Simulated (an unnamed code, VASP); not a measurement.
# How long does r²SCAN take for Y2WSb4?

The system is a crystal of composition Y2WSb4. A relaxation of cell and atoms at the r²SCAN+rVV10 level (7 atoms, 6×6×6 k mesh) needed 1.7 min in the unnamed code, on 4 threads of an Arm Neoverse V1.

Starting cell: 7 atoms, space group I4/mmm, edges of 6.338 Å, angles of 114.8°, 114.8° and 99.2°, 27.34 Å³ per atom. Relaxation of cell and atoms, computed with the unnamed code. Further output: fields on a grid. Settings: plane waves to 500 eV with PAW; a 6×6×6 k mesh; no spin polarisation. r²SCAN+rVV10 took 1.7 min on 4 threads of an Arm Neoverse V1. Result: relaxed volume 28.49 Å³/atom, no gap.

The cell is the same as at the start above. Single point with forces, stress and fields on a grid, run with VASP 6.6.1. Settings: plane waves to 500 eV with PAW (Sb, W_sv, Y_sv); a 4×4×4 k mesh; no spin polarisation; PBEsol. Result: no gap, pressure 0.1 GPa.

The r²SCAN+rVV10 run was launched with `dft run input.yaml --threads 4 --pin off --max-ram 4608MiB --backend cpu --events-out ev --progress --plain --runs-dir out`.

Each time is the wall time of a single run on a host shared with other jobs, which makes it rough. The times of the unnamed code are those of a development build of December 2026. Results belong to these settings; their convergence is not shown here.
